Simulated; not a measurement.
# Sc4SiS2 at 2 levels of theory: results, times and hardware

The system is a crystal of composition Sc4SiS2. A run at the r²SCAN level (7 atoms, 6×6×8 k mesh) needed 2.1 min, on 1 thread of an AMD EPYC (Zen 3). Every run below took under ten minutes.

Cell: 7 atoms, space group Cmmm, edges of 6.373, 6.373 and 3.721 Å, angles of 90°, 90° and 109.9°, 20.31 Å³ per atom. Single points with forces and stress, run with an electronic-structure code. Settings: a 6×6×8 k mesh; no spin polarisation. Each one ran with 1 thread of an AMD EPYC (Zen 3).

| Method | Basis | Gap (eV) | Pressure (GPa) | Largest force (eV/Å) | Wall time | Notes |
| --- | --- | --- | --- | --- | --- | --- |
| PBE | PAW, 420 eV | none | 0.0 | 0.001 | 7.7 min | also bands on a path, DOS, Bader charges, populations and fields on a grid |
| r²SCAN | PAW, 500 eV | none | −0.2 | 0.053 | 2.1 min |  |

No cost ratio is given, since the runs differ in settings.

The r²SCAN run was launched with `dft run input.yaml --threads 1 --pin off --max-ram 2560MiB --backend cpu --events-out ev --progress --plain --runs-dir out`.

Times are wall-clock times, each measured once on a host shared with other jobs, which makes it rough. The times of the program are those of a development build of December 2026. The results hold for the settings shown, and need not be converged.
